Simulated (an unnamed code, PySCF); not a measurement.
# How long does CCSD(T) take for C3H8BN?

C3H8BN (SMILES BNCC=C) has 13 atoms, and is taken here as neutral and with spin multiplicity 1. A run at the CCSD(T)/def2-TZVPP level (267 basis functions) finished in 2.8 min in the unnamed code, on 4 threads of an Arm Neoverse V1. Every run below took under five minutes.

Neighbour distances include: C–N 1.45 Å, B–N 1.38 Å, C–C 1.32 to 1.50 Å, N–H 1.01 Å. Single points, run with the unnamed code. Hardware for each run: 4 threads of an Arm Neoverse V1.

| Method | Basis | Energy (hartree) | Correlation energy (hartree) | HOMO–LUMO gap (eV) | Dipole (D) | Wall time | Notes |
| --- | --- | --- | --- | --- | --- | --- | --- |
| BLYP-D4 | def2-TZVPP (267 functions) | −198.73360 | – | 5.31 | – | 2.1 s |  |
| revPBE-D4 | def2-TZVPP (267 functions) | −198.77607 | – | 5.36 | – | 1.9 s |  |
| B97M-V | def2-TZVPP (267 functions) | −198.81365 | – | 5.86 | – | 9.5 s |  |
| r²SCAN-D4 | def2-TZVPP (267 functions) | −198.68533 | – | 5.81 | 1.89 | 4.4 s | also forces |
| HSE06-D4 | def2-TZVPP (267 functions) | −198.55409 | – | 6.73 | – | 3.1 s |  |
| LC-ωPBE | def2-TZVPP (267 functions) | −198.67399 | – | 12.54 | – | 2.5 s |  |
| PBE0-D4 | def2-TZVPP (267 functions) | −198.56684 | – | 7.51 | – | 2.7 s |  |
| B2PLYP | def2-TZVPP (267 functions) | −198.62868 | – | – | – | 5.5 s | 5 frozen orbitals |
| MP2 | def2-QZVPP (525 functions) | −198.35003 | −0.86411 | – | – | 28 s | 5 frozen orbitals |
| RPA@PBE | def2-TZVPP (267 functions) | −198.79238 | −1.36374 | – | – | 6.0 s | 5 frozen orbitals |
| CCSD(T) | def2-TZVPP (267 functions) | −198.37125 | −0.89473 | – | – | 2.8 min | 5 frozen orbitals |

On like hardware and at like settings, B2PLYP/def2-TZVPP took about 2.6 times as long as BLYP-D4/def2-TZVPP, RPA@PBE/def2-TZVPP about 2.8 times and CCSD(T)/def2-TZVPP about 78 times. No ratio to BLYP-D4/def2-TZVPP is drawn for r²SCAN-D4/def2-TZVPP or MP2/def2-QZVPP, since the runs differ in settings.

Another geometry was used too. Neighbour distances include: C–N 1.44 Å, B–N 1.38 Å, C–C 1.32 to 1.50 Å, N–H 1.01 Å. NMR calculations, computed with PySCF 2.14.0 (with in-house routines). Settings: density fitting.

| Method | Basis | Mean C shielding (ppm) | Mean H shielding (ppm) | HOMO–LUMO gap (eV) | Notes |
| --- | --- | --- | --- | --- | --- |
| BLYP | 3-21G (61 functions) | 110.8 | 28.13 | 5.96 |  |
| PBE0 | pcSseg-1 (125 functions) | 78.9 | 26.74 | 7.95 | also field gradients |

The CCSD(T)/def2-TZVPP run was launched with `dft run in.yaml --threads 4 --pin off --events-out ev --progress --plain --max-ram 10444MiB`.

Each time is the wall time of a single run on a shared host, where other jobs can slow it. The times of the unnamed code are those of a development build of December 2026. Unless noted, its times include a search for a lower state from other starts. Results belong to these settings; their convergence is not shown here.
